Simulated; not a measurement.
# How long does B3LYP take for WH5F?

WH5F has 7 atoms, and is taken here as neutral and with spin multiplicity 1. A geometry optimisation at the B3LYP-D4/def2-SVP level (71 basis functions) took 53 s, on 1 thread of an Arm Neoverse V2. Every run below took under a minute.

Neighbour distances at the start: W–H 1.70 to 1.72 Å, F–H 0.93 Å. No bond of normal length joins WH4 and HF, which come within 2.21 Å. Geometry optimisation, computed with an electronic-structure code. Settings: def2-SVP (71 functions); core potential. B3LYP-D4 took 53 s on 1 thread of an Arm Neoverse V2. Result: energy −169.72607 hartree, dipole 2.73 D.

Neighbour distances at the start: W–H 1.69 to 1.71 Å, F–H 0.94 Å. No bond of normal length joins WH4 and HF, which come within 1.88 Å. Geometry optimisation, run with an electronic-structure code. Settings: def2-SVP (71 functions); core potential. LDA took 39 s on 1 thread of an Arm Neoverse V2. Result: energy −169.02951 hartree, dipole 0.36 D.

The B3LYP-D4 run was launched with `dft run input.yaml --threads 1 --pin off --max-ram 2048MiB --backend cpu --events-out ev --progress --plain --runs-dir out`.

Each time is the wall time of a single run on a shared host, where other jobs can slow it. The times of the program are those of a development build of December 2026. Unless noted, its times include a search for a lower state from other starts. Results belong to these settings; their convergence is not shown here.
